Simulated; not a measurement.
# What PBE and CCSD(T) cost for C3H5S

C3H5S has 9 atoms, and is taken here with a charge of +1 and with spin multiplicity 1. A run at the CCSD(T)/def2-TZVPP level (205 basis functions) needed 29 s, on 2 threads of an Intel Xeon 6975P-C (Granite Rapids).

Neighbour distances: C–S 1.60 to 1.93 Å, C–C 1.44 to 1.49 Å, C–H 1.09 to 1.10 Å. Single points, computed with an electronic-structure code. Settings: def2-TZVPP (205 functions). Each one ran with 2 threads of an Intel Xeon 6975P-C (Granite Rapids).

| Method | Energy (hartree) | Correlation energy (hartree) | HOMO–LUMO gap (eV) | Wall time | Notes |
| --- | --- | --- | --- | --- | --- |
| PBE-D4 | −514.90690 | – | – | 2.1 s |  |
| r²SCAN-D4 | −515.12931 | – | – | 3.0 s |  |
| B3LYP-D4 | −515.25574 | – | – | 2.0 s |  |
| PBE0-D4 | −514.94761 | – | 5.57 | 2.0 s |  |
| ωB97M-V | −515.14432 | – | – | 6.0 s |  |
| CCSD(T) | −514.49293 | −0.72510 | – | 29 s | 8 frozen orbitals |

With matching settings and hardware, r²SCAN-D4 took about 1.4 times as long as PBE-D4, ωB97M-V about 2.9 times and CCSD(T) about 14 times.

The CCSD(T) run was launched with `dft run in.yaml --threads 2 --pin off --events-out ev --progress --plain --max-ram 4352MiB`.

Each time is the wall time of a single run on a host shared with other jobs, which makes it rough. The program was a development build of December 2026, and later builds may differ in speed. Unless noted, its times include a search for a lower state from other starts. Results belong to these settings; their convergence is not shown here.
